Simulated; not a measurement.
What PBE and CCSD(T) cost for CGe2

CGe2 has 3 atoms, and is taken here as neutral and with spin multiplicity 5, which need not be its ground state. A run at the CCSD(T)/def2-TZVPP level (127 basis functions) took 40 s, on 4 threads of an Arm Neoverse V1, building on an earlier run.

Neighbour distances: Ge–C 1.85 Å. Single points, run with an electronic-structure code. Settings: cc-pVTZ (116 functions); unrestricted.

Method   Energy (hartree)  Correlation energy (hartree)  Wall time  Hardware                                            Notes
PBE      −4191.30269       –                             9.0 s      1 × NVIDIA H100 + 2 threads, AMD EPYC 7R13 (Zen 3)
r²SCAN   −4191.93575       –                             13 s       1 × NVIDIA H100 + 2 threads, AMD EPYC 7R13 (Zen 3)
HF       −4188.51584       –                             38 s       1 thread, AMD EPYC 7R13 (Zen 3)
B3LYP    −4192.06683       –                             4.9 s      1 × NVIDIA H100 + 2 threads, AMD EPYC 7R13 (Zen 3)
PBE0     −4191.40300       –                             4.4 s      1 × NVIDIA H100 + 2 threads, AMD EPYC 7R13 (Zen 3)
ωB97M-V  −4191.72764       –                             13 s       1 × NVIDIA H100 + 2 threads, AMD EPYC 7R13 (Zen 3)
B2PLYP   −4191.11203       –                             5.5 s      1 × NVIDIA H100 + 2 threads, AMD EPYC 7R13 (Zen 3)  29 frozen orbitals
RPA@PBE  −4188.95396       −0.53438                      28 s       1 × NVIDIA H100 + 2 threads, AMD EPYC 7R13 (Zen 3)  29 frozen orbitals

No ratio to PBE is drawn for the higher levels, because of searches for a lower state.

Another geometry was used too. Neighbour distances: Ge–C 1.98 Å. Single points, computed with an electronic-structure code. Settings: unrestricted; no search from other starts; started from an earlier run. Hardware for each run: 4 threads of an Arm Neoverse V1.

Method   Basis                       Energy (hartree)  Correlation energy (hartree)  Wall time  Notes
PBE-D4   def2-TZVP (127 functions)   −4191.24414       –                             1.4 s
MP2      def2-TZVP (127 functions)   −4188.95119       −0.50155                      4.6 s      19 frozen orbitals
CCSD(T)  def2-TZVPP (127 functions)  −4189.00474       −0.55510                      40 s       19 frozen orbitals

No ratio to PBE-D4/def2-TZVP is drawn for MP2/def2-TZVP or CCSD(T)/def2-TZVPP, because of different settings or a start from an earlier run.

The CCSD(T)/def2-TZVPP run was launched with:
    dft run in.yaml --threads 4 --pin off --events-out ev --progress --plain --max-ram 3916MiB

Times are wall-clock times, each measured once on a shared host, where other jobs can slow it. Other jobs may have used the GPU too. The times of the program are those of a development build of December 2026. Unless noted, its times include a search for a lower state from other starts. The results hold for the settings shown, and need not be converged.
